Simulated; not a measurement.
# TiTe2 at 3 levels of theory: results, times and hardware

TiTe2 has 3 atoms, and is taken here with a charge of +1 and with spin multiplicity 2. A run at the PBE0-D4/def2-TZVP level (145 basis functions) finished in 7.0 s, on 4 threads of an Arm Neoverse V2, building on an earlier run.

Neighbour distances: Ti–Te 2.40 Å. Single points, run with an electronic-structure code. Settings: def2-TZVP (145 functions); unrestricted; no search from other starts; core potential; started from an earlier run. Hardware for each run: 4 threads of an Arm Neoverse V2.

| Method | Energy (hartree) | Wall time |
| --- | --- | --- |
| PBE-D4 | −1385.06795 | 3.1 s |
| r²SCAN-D4 | −1385.46321 | 8.0 s |
| PBE0-D4 | −1385.08944 | 7.0 s |

No ratio to PBE-D4 is drawn for r²SCAN-D4 or PBE0-D4, because of a start from an earlier run. ⟨S²⟩ of the unrestricted determinant reaches 1.15, against 0.75 for a pure spin state.

The PBE0-D4 run was launched with `dft run in.yaml --threads 4 --pin off --events-out ev --progress --plain --max-ram 3916MiB`.

Each time is the wall time of a single run on a shared host, where other jobs can slow it. The times of the program are those of a development build of December 2026. The results hold for the settings shown, and need not be converged.
